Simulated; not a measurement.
How long does r²SCAN take for C2H4BLi?

C2H4BLi has 8 atoms, and is taken here with a charge of +1 and with spin multiplicity 2. A run at the r²SCAN-D4/def2-SVP level (71 basis functions) took 2.1 s, on 2 threads of an Arm Neoverse V1.

Neighbour distances include: C–C 1.44 Å, B–C 1.37 Å, Li–C 2.23 Å, Li–B 2.28 Å. Single points, run with an electronic-structure code. Settings: unrestricted. Each one ran with 2 threads of an Arm Neoverse V1.

Method     Basis                    Energy (hartree)  Wall time  Notes
r²SCAN-D4  def2-SVP (71 functions)  −110.51479        2.1 s      no search from other starts
HF         STO-3G (24 functions)    −108.58626        0.16 s

No ratio is drawn from the two times, since the runs differ in settings.

The r²SCAN-D4/def2-SVP run was launched with:
    dft run input.yaml --threads 2 --pin off --max-ram 4350MiB --events-out events.jsonl --progress --plain --runs-dir runs

Each time is the wall time of a single run on a host shared with other jobs, which makes it rough. The program was a development build of December 2026, and later builds may differ in speed. Unless noted, its times include a search for a lower state from other starts. The results hold for the settings shown, and need not be converged.
